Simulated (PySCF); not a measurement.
# How long does B3LYP take for YbN3H9?

YbN3H9 has 13 atoms, and is taken here with a charge of +3 and with spin multiplicity 1. A run at the B3LYP level (120 basis functions) finished in 14 s in PySCF, on 2 threads of an Intel Xeon at 2.7 GHz, building on an earlier run. Every run below took under a minute.

Neighbour distances: Yb–N 2.35 Å, N–H 1.05 Å. Single points with forces, computed with PySCF 2.14.0. Settings: Yb lcecp-1-SVP with ECP59, N def2-SVP, H def2-SVP (120 functions); density fitting; 13 f electrons in the core, outside the multiplicity; started from an earlier run. Each run used 2 threads of an Intel Xeon at 2.7 GHz.
- BLYP: 16 s; energy −207.82224 hartree, HOMO–LUMO gap 5.65 eV
- r²SCAN: 25 s; energy −207.84496 hartree, HOMO–LUMO gap 6.77 eV
- B3LYP: 14 s; energy −207.94582 hartree, HOMO–LUMO gap 7.65 eV
- ωB97X: 18 s; energy −207.88957 hartree, HOMO–LUMO gap 13.21 eV

No ratio to BLYP is drawn for r²SCAN, B3LYP or ωB97X, because of a start from an earlier run.

The B3LYP run was launched with `OMP_NUM_THREADS=2 python run.py`.

Each time is the wall time of a single run on a host shared with other jobs, which makes it rough. Results belong to these settings; their convergence is not shown here.
